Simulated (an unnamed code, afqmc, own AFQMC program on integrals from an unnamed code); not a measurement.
What PBE and CCSD(T) cost for GeSiH3

GeSiH3 has 5 atoms, and is taken here as neutral and with spin multiplicity 2. A run at the CCSD(T)/def2-QZVPP level (249 basis functions) needed 41 s in the unnamed code, on one NVIDIA H100 GPU and 1 thread of an AMD EPYC 7R13 (Zen 3).

Neighbour distances: Ge–Si 2.44 Å, Si–H 1.49 to 1.50 Å. Single points, computed with the unnamed code. Settings: unrestricted.

Method    Basis                       Energy (hartree)  Correlation energy (hartree)  Wall time  Hardware                                           Notes
PBE       cc-pVDZ (60 functions)      −2367.72555       –                             6.5 s      1 thread, Arm Neoverse V2
r²SCAN    cc-pVDZ (60 functions)      −2368.15342       –                             18 s       1 thread, Arm Neoverse V2
HF        cc-pVDZ (60 functions)      −2365.96472       –                             3.9 s      1 thread, Arm Neoverse V2
B3LYP     cc-pVDZ (60 functions)      −2368.26907       –                             8.5 s      1 thread, Arm Neoverse V2
HSE06     cc-pVDZ (60 functions)      −2367.80503       –                             9.5 s      1 thread, Arm Neoverse V2
ωB97M-V   cc-pVDZ (60 functions)      −2368.05134       –                             23 s       1 thread, Arm Neoverse V2
B2PLYP    cc-pVDZ (60 functions)      −2367.64736       –                             6.0 s      1 thread, Arm Neoverse V2                          19 frozen orbitals
MP2       cc-pVDZ (60 functions)      −2366.12236       −0.15769                      4.2 s      1 thread, Arm Neoverse V2                          19 frozen orbitals; density fitting
RPA@PBE   cc-pVDZ (60 functions)      −2366.27891       −0.34405                      8.5 s      1 thread, Arm Neoverse V2                          19 frozen orbitals
CCSD(T)   def2-TZVPP (132 functions)  −2366.25536       −0.24686                      22 s       1 × NVIDIA H100 + 1 thread, AMD EPYC 7R13 (Zen 3)  19 frozen orbitals
CCSD(T)   def2-QZVPP (249 functions)  −2366.31815       −0.25872                      41 s       1 × NVIDIA H100 + 1 thread, AMD EPYC 7R13 (Zen 3)  19 frozen orbitals
CCSDT(Q)  cc-pVDZ (60 functions)      −2366.17239       −0.20767                      51 s       1 thread, Arm Neoverse V2                          19 frozen orbitals

No ratio to PBE/cc-pVDZ is drawn for the higher levels, because of different hardware or settings or searches for a lower state.

The geometry is the same as above. Single point, run with afqmc (an in-house AFQMC program). Settings: cc-pVDZ (60 functions); unrestricted; 11 correlated electrons; integrals made beforehand. AFQMC/HF (phaseless, with the HF trial state; statistical error 1.16 millihartree) result: energy −2366.17257 hartree.

Another geometry was used too. Neighbour distances: Ge–Si 2.45 Å, Si–H 1.49 to 1.54 Å. The geometry need not be a minimum. Single points, run with the unnamed code. Each one ran with 1 thread of an Arm Neoverse V2.

Method          Basis                   Energy (hartree)  Wall time  Notes
PBE             cc-pVDZ (60 functions)  −2367.72456       4.9 s      unrestricted
SC-NEVPT2(3,6)  6-31G* (60 functions)   −2365.82791       11 s       frozen core; restricted open-shell; also forces

No cost ratio is given, since the runs differ in settings.

The CCSD(T)/def2-QZVPP run was launched with:
    dft run in.yaml --threads 1 --pin off --events-out ev --progress --plain --max-ram 16896MiB --backend cuda --devices 0, --max-vram 18GiB

Times are wall-clock times, each measured once on a host shared with other jobs, which makes it rough. Other jobs may have used the GPU too. The times of the unnamed code are those of a development build of December 2026. Unless noted, its times include a search for a lower state from other starts. The results hold for the settings shown, and need not be converged.
